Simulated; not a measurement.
# How long does CCSD(T) take for C6H9NS?

C6H9NS (SMILES Cc1ccc(CN)s1) has 17 atoms, and is taken here as neutral and with spin multiplicity 1. A run at the CCSD(T)/def2-SVP level (161 basis functions) took 66 s, on 4 threads of an Arm Neoverse V1.

Neighbour distances include: C–S 1.74 Å, C–N 1.46 Å, C–C 1.38 to 1.50 Å, N–H 1.02 Å. Single points, computed with an electronic-structure code. Each one ran with 4 threads of an Arm Neoverse V1.
- MP2 (def2-TZVPP, 385 functions; 12 frozen orbitals): 16 s; energy −685.90113 hartree, correlation energy −1.37502 hartree
- CCSD(T) (def2-SVP, 161 functions; 12 frozen orbitals): 66 s; energy −685.29384 hartree, correlation energy −1.22531 hartree

No ratio is drawn from the two times, since the runs differ in settings.

Another geometry was used too. Neighbour distances include: C–S 1.74 Å, C–N 1.46 Å, C–C 1.36 to 1.50 Å, N–H 1.01 to 1.02 Å. Single point, computed with an electronic-structure code. Settings: def2-SVP (161 functions); no search from other starts. r²SCAN-D4 took 2.5 s on 4 threads of an Arm Neoverse V1. Result: energy −686.45712 hartree.

The CCSD(T)/def2-SVP run was launched with `dft run input.yaml --threads 4 --pin off --max-ram 7830MiB --events-out events.jsonl --progress --plain --runs-dir runs`.

Times are wall-clock times, each measured once on a host shared with other jobs, which makes it rough. The times of the program are those of a development build of December 2026. Unless noted, its times include a search for a lower state from other starts. The results hold for the settings shown, and need not be converged.
